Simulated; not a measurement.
# C6H5N: results and run times by method

C6H5N has 12 atoms, and is taken here with a charge of +1 and with spin multiplicity 2. A run at the PBE0-D4/def2-SVP level (123 basis functions) finished in 3.1 s, on 4 threads of an Intel Xeon Platinum 8488C (Sapphire Rapids).

Neighbour distances: C–N 1.16 Å, C–C 1.39 to 1.49 Å, C–H 1.08 to 1.10 Å. Single points, computed with an electronic-structure code. Settings: unrestricted. Hardware for each run: 4 threads of an Intel Xeon Platinum 8488C (Sapphire Rapids).

| Method | Basis | Energy (hartree) | Wall time | Notes |
| --- | --- | --- | --- | --- |
| LDA | def2-TZVPP | −283.54550 | 4.8 s |  |
| PBE-D4 | def2-TZVPP | −285.78195 | 5.2 s |  |
| r²SCAN-D4 | def2-TZVPP | −285.97129 | 8.4 s |  |
| B3LYP-D4 | def2-TZVPP | −286.15345 | 24 s |  |
| PBE0-D4 | def2-SVP (123 functions) | −285.48543 | 3.1 s |  |
| ωB97M-V | def2-TZVPP | −286.02368 | 44 s |  |
| B2PLYP | def2-TZVPP | −285.88669 | 79 s | 7 frozen orbitals |

No ratio to PBE-D4/def2-TZVPP is drawn for the higher levels, because of different settings or searches for a lower state.

The PBE0-D4/def2-SVP run was launched with `dft run input.yaml --threads 4 --pin off --max-ram 10240MiB --backend cpu --events-out ev --progress --plain --runs-dir out`.

Times are wall-clock times, each measured once on a host shared with other jobs, which makes it rough. The times of the program are those of a development build of December 2026. Unless noted, its times include a search for a lower state from other starts. Results belong to these settings; their convergence is not shown here.
